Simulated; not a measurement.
AgBr at 4 levels of theory: results, times and hardware

AgBr (SMILES [Br][Ag]) has 2 atoms, and is taken here as neutral and with spin multiplicity 3, which need not be its ground state. A run at the CCSD(T)/def2-TZVPP level (104 basis functions) needed 39 s, on 1 thread of an Intel Xeon 6975P-C (Granite Rapids). Every run below took under five minutes.

Neighbour distances: Ag–Br 2.60 Å. Single points, computed with an electronic-structure code. Settings: unrestricted; core potential. Each one ran with 1 thread of an Intel Xeon 6975P-C (Granite Rapids).

Method   Basis                       Energy (hartree)  Correlation energy (hartree)  Dipole (D)  Wall time  Notes
PBE0     def2-TZVPD (97 functions)   −2720.77892       –                             0.95        16 s       also forces
CCSD(T)  def2-TZVPP (104 functions)  −2719.41367       −0.92035                      –           39 s       9 frozen orbitals

No ratio is drawn from the two times, since the runs differ in settings.

Another geometry was used too. Neighbour distances: Ag–Br 2.41 Å. Single points, run with an electronic-structure code. Settings: def2-TZVP (88 functions); unrestricted; core potential. Hardware for each run: 1 thread of an Arm Neoverse V1.

Method  Energy (hartree)  Wall time
PBE     −2720.71203       49 s
r²SCAN  −2721.11871       4.0 min

No cost ratio is given, because of searches for a lower state.

The CCSD(T)/def2-TZVPP run was launched with:
    dft run input.yaml --threads 1 --pin off --max-ram 2610MiB --events-out events.jsonl --progress --plain --runs-dir runs

Times are wall-clock times, each measured once on a shared host, where other jobs can slow it. The program was a development build of December 2026, and later builds may differ in speed. Unless noted, its times include a search for a lower state from other starts. Results belong to these settings; their convergence is not shown here.
